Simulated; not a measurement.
# CH5AlOTe: results and run times by method

CH5AlOTe (SMILES C[Te+]1[O][AlH2-]1) has 9 atoms, and is taken here as neutral and with spin multiplicity 1. A run at the r²SCAN-D4/def2-SVP level (97 basis functions) finished in 1.1 s, on 2 threads of an Intel Xeon 6975P-C (Granite Rapids). Every run below took under ten seconds.

Neighbour distances include: Al–Te 2.76 Å, Te–O 2.01 Å, C–Te 2.15 Å, Al–O 1.68 Å. Single points, computed with an electronic-structure code. Each run used 2 threads of an Intel Xeon 6975P-C (Granite Rapids).

| Method | Basis | Energy (hartree) | HOMO–LUMO gap (eV) | Wall time | Notes |
| --- | --- | --- | --- | --- | --- |
| r²SCAN-D4 | def2-SVP (97 functions) | −626.63484 | 3.04 | 1.1 s | no search from other starts; core potential |
| HF | STO-3G (51 functions) | −6900.31573 | – | 0.42 s |  |

No cost ratio is given, since the runs differ in settings.

The r²SCAN-D4/def2-SVP run was launched with `dft run input.yaml --threads 2 --pin off --max-ram 4350MiB --events-out events.jsonl --progress --plain --runs-dir runs`.

Times are wall-clock times, each measured once on a host shared with other jobs, which makes it rough. The program was a development build of December 2026, and later builds may differ in speed. Unless noted, its times include a search for a lower state from other starts. Results belong to these settings; their convergence is not shown here.
